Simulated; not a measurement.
# The cost of calculations on C2H3Se

C2H3Se has 6 atoms, and is taken here with a charge of +1 and with spin multiplicity 1. A run at the CCSD(T)/cc-pVDZ level (70 basis functions) needed 12 s, on 1 thread of an Arm Neoverse V2. Every run below took under a minute.

Neighbour distances: C–Se 1.85 Å, C–C 1.34 Å, C–H 1.08 to 1.09 Å. Single points, computed with an electronic-structure code. Settings: cc-pVDZ (70 functions). Each run used 1 thread of an Arm Neoverse V2.

| Method | Energy (hartree) | Correlation energy (hartree) | HOMO–LUMO gap (eV) | Wall time | Notes |
| --- | --- | --- | --- | --- | --- |
| PBE | −2478.68237 | – | – | 6.3 s |  |
| SVWN5 | −2474.99088 | – | – | 4.2 s |  |
| r²SCAN | −2479.07993 | – | – | 14 s |  |
| HF | −2476.93165 | – | 8.21 | 3.0 s |  |
| B3LYP | −2479.18515 | – | 1.17 | 7.5 s |  |
| HSE06 | −2478.76177 | – | 0.83 | 7.8 s |  |
| PBE0 | −2478.76287 | – | 1.61 | 6.9 s |  |
| B2PLYP | −2478.64145 | – | – | 11 s | 11 frozen orbitals |
| MP2 | −2477.30298 | −0.37133 | – | 3.9 s | 11 frozen orbitals |
| RPA@PBE0 | −2477.47688 | −0.56303 | – | 16 s | 11 frozen orbitals |
| CCSD(T) | −2477.35397 | −0.42232 | – | 12 s | 11 frozen orbitals |

No ratio to PBE is drawn for the higher levels, because of different settings or searches for a lower state. MP2 gives 88 % of the correlation energy of CCSD(T).

The CCSD(T) run was launched with `dft run run.yaml --threads 1 --pin off --max-ram 2610MiB --events-out events.jsonl --progress --plain --runs-dir runs`.

Times are wall-clock times, each measured once on a shared host, where other jobs can slow it. The program was a development build of December 2026, and later builds may differ in speed. Unless noted, its times include a search for a lower state from other starts. The results hold for the settings shown, and need not be converged.
